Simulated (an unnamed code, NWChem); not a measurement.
# How long does RPA@PBE take for C8H18?

C8H18 (SMILES CCCCCC(C)C) has 26 atoms, and is taken here as neutral and with spin multiplicity 1. A run at the RPA@PBE/6-31G level (108 basis functions) finished in 11 s in the unnamed code, on 1 thread of an Arm Neoverse V1.

Neighbour distances: C–C 1.52 to 1.53 Å, C–H 1.09 to 1.10 Å. The geometry need not be a minimum. Single points, computed with the unnamed code.

| Method | Basis | Energy (hartree) | Correlation energy (hartree) | HOMO–LUMO gap (eV) | Dipole (D) | Wall time | Hardware | Notes |
| --- | --- | --- | --- | --- | --- | --- | --- | --- |
| PBE | 6-31G* (156 functions) | −315.23249 | – | 8.60 | 0.07 | 11 s | 1 thread, Arm Neoverse V1 | also forces |
| HF | 6-31G (108 functions) | −313.30406 | – | – | 0.07 | 5.4 s | 1 thread, Arm Neoverse V1 | also forces |
| HSE06 | 6-31G* (156 functions) | −315.28826 | – | 10.15 | – | 9.0 s | 1 thread, Arm Neoverse V2 | density fitting |
| PBE0 | def2-SVP (202 functions) | −315.08731 | – | 10.20 | 0.08 | 83 s | 1 thread, Arm Neoverse V1 | also forces |
| ωB97X | 6-31G (108 functions) | −315.55128 | – | 15.44 | 0.07 | 1.8 min | 1 thread, Arm Neoverse V1 | also forces |
| B2PLYP | 6-31G (108 functions) | −315.07696 | – | – | – | 98 s | 1 thread, Arm Neoverse V1 | 8 frozen orbitals; also forces |
| MP2 | 6-31G (108 functions) | −314.04249 | −0.73842 | – | – | 4.2 s | 1 thread, Arm Neoverse V1 | 8 frozen orbitals |
| RPA@PBE | 6-31G (108 functions) | −314.52752 | −1.24875 | – | – | 11 s | 1 thread, Arm Neoverse V1 | 8 frozen orbitals |

With matching settings and hardware, B2PLYP/6-31G took about 0.90 times as long as ωB97X/6-31G. A ratio under one can come from fewer iterations or a quieter host. No ratio to ωB97X/6-31G is drawn for MP2/6-31G or RPA@PBE/6-31G, since the runs differ in settings.

The geometry is the same as above. Single points, computed with NWChem 7.3.0.

| Method | Basis | Energy (hartree) | Correlation energy (hartree) | HOMO–LUMO gap (eV) | Dipole (D) | Hardware | Notes |
| --- | --- | --- | --- | --- | --- | --- | --- |
| PBE | pcseg-1 (202 functions) | −315.17721 | – | 7.79 | 0.10 | 1 thread, Intel Xeon Platinum 8488C (Sapphire Rapids) | also forces |
| B3LYP | 6-31G* (156 functions) | −315.70977 | – | 10.41 | 0.07 | 1 thread, Intel Xeon Platinum 8375C (Ice Lake) | Cartesian functions; also forces |
| B2PLYP | 6-31G (108 functions) | −315.07696 | – | – | – | 1 thread, Intel Xeon Platinum 8488C (Sapphire Rapids) | 8 frozen orbitals |
| MP2 | MIDI! (108 functions) | −312.27946 | −0.73728 | – | – | 1 thread, Intel Xeon Platinum 8259CL (Cascade Lake) | 8 frozen orbitals |

No ratio to PBE/pcseg-1 is drawn for B3LYP/6-31G*, B2PLYP/6-31G or MP2/MIDI!, since the runs differ in hardware or settings.

The RPA@PBE/6-31G run was launched with `dft run job.yaml --threads 1 --pin off --max-ram 2610MiB --events-out events.jsonl --progress --plain --runs-dir runs`.

Times are wall-clock times, each measured once on a shared host, where other jobs can slow it. The times of the unnamed code are those of a development build of December 2026. Unless noted, its times include a search for a lower state from other starts. The results hold for the settings shown, and need not be converged.
